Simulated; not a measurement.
# The cost of calculations on SiNH2SF

SiNH2SF (SMILES F[SiH]1NS1) has 6 atoms, and is taken here as neutral and with spin multiplicity 1. A run at the CCSD(T)/def2-TZVP level (148 basis functions) needed 31 s, on 1 thread of an Arm Neoverse V2. Every run below took under a minute.

Neighbour distances include: Si–S 2.11 Å, Si–F 1.59 Å, N–S 1.84 Å, Si–N 1.71 Å. Single points, computed with an electronic-structure code. Each one ran with 1 thread of an Arm Neoverse V2.

| Method | Basis | Energy (hartree) | Wall time | Notes |
| --- | --- | --- | --- | --- |
| r²SCAN-D4 | def2-SVP (74 functions) | −843.05636 | 1.8 s | no search from other starts |
| HF | STO-3G (30 functions) | −831.68737 | 0.14 s |  |

No cost ratio is given, since the runs differ in settings.

Another geometry was used too. Neighbour distances include: Si–S 2.08 Å, Si–F 1.61 Å, N–S 1.92 Å, Si–N 1.73 Å. Single point, run with an electronic-structure code. Settings: def2-TZVP (148 functions). CCSD(T) (12 frozen orbitals) took 31 s on 1 thread of an Arm Neoverse V2. Result: energy −842.44779 hartree, correlation energy −0.79280 hartree.

The CCSD(T)/def2-TZVP run was launched with `dft run input.yaml --threads 1 --pin off --max-ram 2610MiB --events-out events.jsonl --progress --plain --runs-dir runs`.

Times are wall-clock times, each measured once on a host shared with other jobs, which makes it rough. The program was a development build of December 2026, and later builds may differ in speed. Unless noted, its times include a search for a lower state from other starts. The results hold for the settings shown, and need not be converged.
